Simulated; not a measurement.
# How long does r²SCAN take for AlBSnH3F2?

AlBSnH3F2 has 8 atoms, and is taken here with a charge of +1 and with spin multiplicity 1. A run at the r²SCAN-D4/def2-SVP level (101 basis functions) needed 2.9 s, on 2 threads of an Intel Xeon Platinum 8259CL (Cascade Lake). Every run below took under ten seconds.

Neighbour distances: Al–F 1.71 Å, Al–B 2.03 Å, Sn–H 2.01 Å, B–H 1.17 Å. No bond of normal length joins AlBH2F2 and SnH, which come within 2.84 Å. Single points, run with an electronic-structure code. Each run used 2 threads of an Intel Xeon Platinum 8259CL (Cascade Lake).

| Method | Basis | Energy (hartree) | HOMO–LUMO gap (eV) | Wall time | Notes |
| --- | --- | --- | --- | --- | --- |
| r²SCAN-D4 | def2-SVP (101 functions) | −682.54230 | 1.90 | 2.9 s | no search from other starts; core potential |
| HF | STO-3G (54 functions) | −6424.29241 | – | 1.1 s |  |

No cost ratio is given, since the runs differ in settings.

The r²SCAN-D4/def2-SVP run was launched with `dft run input.yaml --threads 2 --pin off --max-ram 4350MiB --events-out events.jsonl --progress --plain --runs-dir runs`.

Each time is the wall time of a single run on a host shared with other jobs, which makes it rough. The program was a development build of December 2026, and later builds may differ in speed. Unless noted, its times include a search for a lower state from other starts. The results hold for the settings shown, and need not be converged.
